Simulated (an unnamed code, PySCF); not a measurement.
# What r²SCAN cost for C4H4N2S

C4H4N2S (SMILES C=Cc1nncs1) has 11 atoms, and is taken here as neutral and with spin multiplicity 1. An NMR calculation at the PBE0/pcSseg-1 level (146 basis functions) finished in PySCF, on 1 thread of an Arm Neoverse V1.

Neighbour distances include: C–S 1.73 to 1.77 Å, N–N 1.32 Å, C–N 1.28 to 1.29 Å, C–C 1.33 to 1.44 Å. Single points, run with the unnamed code. Each one ran with 2 threads of an Intel Xeon at 2.7 GHz.

| Method | Basis | Energy (hartree) | Wall time | Notes |
| --- | --- | --- | --- | --- |
| r²SCAN-D4 | def2-SVP (122 functions) | −661.97811 | 3.6 s | no search from other starts |
| HF | STO-3G (43 functions) | −652.52285 | 0.45 s |  |

No ratio is drawn from the two times, since the runs differ in settings.

Neighbour distances include: C–S 1.73 to 1.77 Å, N–N 1.32 Å, C–N 1.28 to 1.29 Å, C–C 1.33 to 1.44 Å. NMR calculation with field gradients, run with PySCF 2.14.0 (with in-house routines). Settings: pcSseg-1 (146 functions); density fitting. Result: mean C shielding 40.7 ppm, mean H shielding 24.45 ppm, HOMO–LUMO gap 5.49 eV.

The r²SCAN-D4/def2-SVP run was launched with `dft run input.yaml --threads 2 --pin off --max-ram 4350MiB --events-out events.jsonl --progress --plain --runs-dir runs`.

Times are wall-clock times, each measured once on a shared host, where other jobs can slow it. The times of the unnamed code are those of a development build of December 2026. Unless noted, its times include a search for a lower state from other starts. The results hold for the settings shown, and need not be converged.
